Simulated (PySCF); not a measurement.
# Timings for DyH14O7: BLYP, B3LYP and more

DyH14O7 has 22 atoms, and is taken here with a charge of +3 and with spin multiplicity 1. A run at the B3LYP level (201 basis functions) finished in 54 s in PySCF, on 4 threads of an Intel Xeon at 2.5 GHz (Skylake/Cascade Lake), building on an earlier run.

Neighbour distances: Dy–O 2.38 to 2.45 Å, O–H 0.98 to 0.99 Å. Single points with forces, run with PySCF 2.14.0. Settings: Dy lcecp-1-SVP with ECP55, O def2-SVP, H def2-SVP (201 functions); density fitting; 9 f electrons in the core, outside the multiplicity; started from an earlier run. Hardware for each run: 4 threads of an Intel Xeon at 2.5 GHz (Skylake/Cascade Lake).
- BLYP: 56 s; energy −570.74805 hartree, HOMO–LUMO gap 5.08 eV
- M06-L: 86 s; energy −570.85270 hartree, HOMO–LUMO gap 5.99 eV
- B3LYP: 54 s; energy −570.92455 hartree, HOMO–LUMO gap 7.41 eV
- ωB97X: 72 s; energy −570.79204 hartree, HOMO–LUMO gap 12.75 eV

No ratio to BLYP is drawn for M06-L, B3LYP or ωB97X, because of a start from an earlier run.

The B3LYP run was launched with `OMP_NUM_THREADS=4 python run.py`.

Times are wall-clock times, each measured once on a host shared with other jobs, which makes it rough. The results hold for the settings shown, and need not be converged.
